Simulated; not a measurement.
# Timings for C2HF3O2: LDA, CCSD(T) and more

C2HF3O2 (SMILES O=COC(F)(F)F) has 8 atoms, and is taken here as neutral and with spin multiplicity 1. A run at the CCSD(T)/def2-TZVPP level (231 basis functions) needed 75 s, on 4 threads of an AMD EPYC 9R45 (Zen 5). Every run below took under five minutes.

Neighbour distances: C–F 1.32 Å, C–O 1.18 to 1.38 Å, C–H 1.10 Å. Single points, run with an electronic-structure code. Hardware for each run: 4 threads of an AMD EPYC 9R45 (Zen 5).

| Method | Basis | Energy (hartree) | Correlation energy (hartree) | HOMO–LUMO gap (eV) | Dipole (D) | Wall time | Notes |
| --- | --- | --- | --- | --- | --- | --- | --- |
| LDA | def2-TZVPP (231 functions) | −523.40442 | – | 5.28 | – | 0.50 s |  |
| BLYP-D4 | def2-TZVPP (231 functions) | −526.98218 | – | 5.41 | – | 0.75 s |  |
| B97M-V | def2-TZVPP (231 functions) | −526.88251 | – | 6.28 | – | 2.7 s |  |
| r²SCAN-D4 | def2-TZVPP (231 functions) | −526.80448 | – | 6.01 | 1.98 | 1.6 s | also forces |
| HF | cc-pVTZ (224 functions) | −524.58142 | – | – | – | 0.50 s |  |
| HSE06-D4 | def2-TZVPP (231 functions) | −526.48796 | – | 7.49 | – | 1.2 s |  |
| PBE0-D4 | def2-TZVPP (231 functions) | −526.51006 | – | 8.30 | – | 1.1 s |  |
| r²SCANh-D4 | def2-TZVPP (231 functions) | −526.77279 | – | 7.09 | – | 1.6 s |  |
| PBE-QIDH | def2-TZVPP (231 functions) | −526.43513 | – | – | – | 2.1 s | 7 frozen orbitals |
| MP2 | def2-QZVPP (429 functions) | −526.26625 | −1.63511 | – | – | 7.5 s | 7 frozen orbitals |
| RPA@PBE | def2-TZVPP (231 functions) | −526.76983 | −2.25418 | – | – | 2.0 s | 7 frozen orbitals |
| CCSD(T) | def2-TZVPP (231 functions) | −526.17185 | −1.56343 | – | – | 75 s | 7 frozen orbitals |

On like hardware and at like settings, PBE-QIDH/def2-TZVPP took about 0.78 times as long as B97M-V/def2-TZVPP, RPA@PBE/def2-TZVPP about 0.74 times and CCSD(T)/def2-TZVPP about 28 times. A ratio under one can come from fewer iterations or a quieter host. No ratio to B97M-V/def2-TZVPP is drawn for MP2/def2-QZVPP, since the runs differ in settings.

The CCSD(T)/def2-TZVPP run was launched with `dft run in.yaml --threads 4 --pin off --events-out ev --progress --plain --max-ram 10444MiB`.

Times are wall-clock times, each measured once on a shared host, where other jobs can slow it. The program was a development build of December 2026, and later builds may differ in speed. Unless noted, its times include a search for a lower state from other starts. The results hold for the settings shown, and need not be converged.
